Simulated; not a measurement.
Timings for GeSi2H5: r²SCAN and PBE0

GeSi2H5 (SMILES [SiH2]=[Ge-][SiH3]) has 8 atoms, and is taken here with a charge of −1 and with spin multiplicity 3, which need not be its ground state. A run at the PBE0/def2-TZVPD level (185 basis functions) took 6.9 s, on 2 threads of an Intel Xeon 6975P-C (Granite Rapids). Every run below took under ten seconds.

Neighbour distances: Ge–Si 2.27 to 2.45 Å, Si–H 1.52 to 1.53 Å. Single point, computed with an electronic-structure code. Settings: def2-TZVPD (185 functions); unrestricted. PBE0 took 6.9 s on 2 threads of an Intel Xeon 6975P-C (Granite Rapids). Result: energy −2658.46606 hartree.

Another geometry was used too. Neighbour distances: Ge–Si 2.20 to 2.32 Å, Si–H 1.49 to 1.50 Å. Single point, run with an electronic-structure code. Settings: def2-SVPD (126 functions); unrestricted; no search from other starts. r²SCAN-D4 took 3.3 s on 2 threads of an Intel Xeon 6975P-C (Granite Rapids). Result: energy −2658.45434 hartree.

The highest filled level lies above zero in at least one run, where the extra charge is then held only by the finite basis.

The PBE0/def2-TZVPD run was launched with:
    dft run input.yaml --threads 2 --pin off --max-ram 4350MiB --events-out events.jsonl --progress --plain --runs-dir runs

Each time is the wall time of a single run on a shared host, where other jobs can slow it. The times of the program are those of a development build of December 2026. Unless noted, its times include a search for a lower state from other starts. The results hold for the settings shown, and need not be converged.
